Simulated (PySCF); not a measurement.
# What ωB97X and PBE0 cost for C6H7ClN

C6H7ClN (SMILES C[n+]1cccc(Cl)c1) has 15 atoms, and is taken here with a charge of +1 and with spin multiplicity 1. An NMR calculation at the PBE0/pcSseg-1 level (178 basis functions) took 20 s in PySCF, on 1 thread of an Arm Neoverse V1. Every run below took under a minute.

Neighbour distances: C–Cl 1.70 Å, C–N 1.34 to 1.47 Å, C–C 1.38 to 1.40 Å, C–H 1.09 to 1.10 Å. NMR calculation, computed with PySCF 2.14.0 (with in-house routines). Settings: pcSseg-1 (178 functions); density fitting. PBE0 took 20 s on 1 thread of an Arm Neoverse V1. Result: mean C shielding 52.5 ppm, mean H shielding 24.56 ppm, HOMO–LUMO gap 5.49 eV.

The geometry is the same as above. Single point, run with PySCF 2.14.0 (with in-house routines). Settings: ma-def2-SVP (183 functions); density fitting; continuum solvent, dichloromethane. ωB97X-D3(BJ) took 11 s on 1 thread of an Arm Neoverse V1. Result: energy −747.43138 hartree, HOMO–LUMO gap 9.96 eV.

Times are wall-clock times, each measured once on a host shared with other jobs, which makes it rough. The results hold for the settings shown, and need not be converged.
